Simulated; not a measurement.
What BLYP and CCSD(T) cost for WHS2OCl

WHS2OCl (SMILES [OH][W](=[S])(=[S])[Cl]) has 6 atoms, and is taken here as neutral and with spin multiplicity 1. A run at the CCSD(T)/def2-TZVPP level (227 basis functions) took 3.3 min, on 4 threads of an Arm Neoverse V2. Every run below took under five minutes.

Neighbour distances: W–Cl 2.25 Å, W–S 2.12 Å, W–O 1.86 Å, O–H 0.96 Å. Single points, computed with an electronic-structure code. Settings: core potential. Each run used 4 threads of an Arm Neoverse V2.

Method        Basis                       Energy (hartree)  Correlation energy (hartree)  HOMO–LUMO gap (eV)  Dipole (D)  Wall time  Notes
BLYP-D4       def2-TZVPP (227 functions)  −1399.80925       –                             2.71                –           2.5 s
revPBE-D4     def2-TZVPP (227 functions)  −1399.65304       –                             2.75                –           2.5 s
B97M-V        def2-TZVPP (227 functions)  −1399.46043       –                             3.15                –           10 s
r²SCAN-D4     def2-TZVPP (227 functions)  −1399.73397       –                             3.03                2.58        6.5 s      also forces
CAM-B3LYP-D4  def2-TZVPP (227 functions)  −1399.75234       –                             6.71                –           4.6 s
HSE06-D4      def2-TZVPP (227 functions)  −1399.26178       –                             3.75                –           4.1 s
PBE0-D4       def2-TZVPP (227 functions)  −1399.28725       –                             4.51                –           3.7 s
B2PLYP        def2-TZVPP (227 functions)  −1399.26685       –                             –                   –           7.0 s      16 frozen orbitals
MP2           def2-QZVPP (378 functions)  −1398.10857       −1.42994                      –                   –           17 s       16 frozen orbitals
RPA@PBE       def2-TZVPP (227 functions)  −1398.45333       −1.89755                      –                   –           6.0 s      16 frozen orbitals
CCSD(T)       def2-TZVPP (227 functions)  −1397.98448       −1.34543                      –                   –           3.3 min    16 frozen orbitals

At the same numerical settings on the same kind of machine, B2PLYP/def2-TZVPP took about 2.9 times as long as BLYP-D4/def2-TZVPP, RPA@PBE/def2-TZVPP about 2.5 times and CCSD(T)/def2-TZVPP about 80 times. No ratio to BLYP-D4/def2-TZVPP is drawn for r²SCAN-D4/def2-TZVPP or MP2/def2-QZVPP, since the runs differ in settings.

The CCSD(T)/def2-TZVPP run was launched with:
    dft run in.yaml --threads 4 --pin off --events-out ev --progress --plain --max-ram 10444MiB

Each time is the wall time of a single run on a host shared with other jobs, which makes it rough. The times of the program are those of a development build of December 2026. Unless noted, its times include a search for a lower state from other starts. The results hold for the settings shown, and need not be converged.
